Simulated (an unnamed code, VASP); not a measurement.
# BaPtF6: results and run times by method

The system is a crystal of composition BaPtF6. A relaxation of cell and atoms at the r²SCAN+rVV10 level (8 atoms, 6×6×4 k mesh) finished in 26 s in the unnamed code, on 4 threads of an Arm Neoverse V1.

Starting cell: 8 atoms, space group P4/mmm, edges of 3.832, 3.832 and 6.476 Å, angles of 90°, 11.89 Å³ per atom. Relaxation of cell and atoms, computed with the unnamed code. Further output: fields on a grid. Settings: plane waves to 500 eV with PAW; a 6×6×4 k mesh; no spin polarisation. r²SCAN+rVV10 took 26 s on 4 threads of an Arm Neoverse V1. Result: relaxed volume 11.84 Å³/atom, no gap.

Starting cell: 8 atoms, space group P4/mmm, edges of 3.675, 3.675 and 8.183 Å, angles of 90°, 13.82 Å³ per atom. Relaxation of cell and atoms, computed with VASP 6.6.1. Settings: plane waves to 600 eV with PAW (Ba_sv, F, Pt); a 6×6×4 k mesh; no spin polarisation; PBEsol. Result: relaxed volume 11.96 Å³/atom, no gap.

The r²SCAN+rVV10 run was launched with `dft run input.yaml --threads 4 --pin off --max-ram 4608MiB --backend cpu --events-out ev --progress --plain --runs-dir out`.

Times are wall-clock times, each measured once on a shared host, where other jobs can slow it. The unnamed code was a development build of December 2026, and later builds may differ in speed. Results belong to these settings; their convergence is not shown here.
